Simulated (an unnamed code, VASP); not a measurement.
# The cost of calculations on GaSe

The system is a crystal of composition GaSe. A relaxation of cell and atoms at the r²SCAN level (2 atoms, 6×6×6 k mesh) finished in 36 s in the unnamed code, on 1 thread of an AMD EPYC 7571.

Starting cell: 2 atoms, space group F-43m, edges of 4.006 Å, angles of 60°, 22.72 Å³ per atom. Relaxation of cell and atoms, run with the unnamed code. Settings: plane waves to 500 eV with PAW; a 6×6×6 k mesh; no spin polarisation. r²SCAN took 36 s on 1 thread of an AMD EPYC 7571. Result: relaxed volume 28.62 Å³/atom, no gap.

Another cell: 2 atoms, space group F-43m, edges of 4.149 Å, angles of 60°, 25.25 Å³ per atom. Single point, run with VASP 6.6.1. Settings: plane waves to 520 eV with PAW (Ga_d, Se); a 5×5×5 k mesh; no spin polarisation; PBE, with 1 MPI rank on an Intel Xeon Platinum 8375C (Ice Lake). Result: no gap, pressure 7.5 GPa.

The r²SCAN run was launched with `dft run input.yaml --threads 1 --pin off --max-ram 2560MiB --backend cpu --events-out ev --progress --plain --runs-dir out`.

Times are wall-clock times, each measured once on a shared host, where other jobs can slow it. The unnamed code was a development build of December 2026, and later builds may differ in speed. The results hold for the settings shown, and need not be converged.
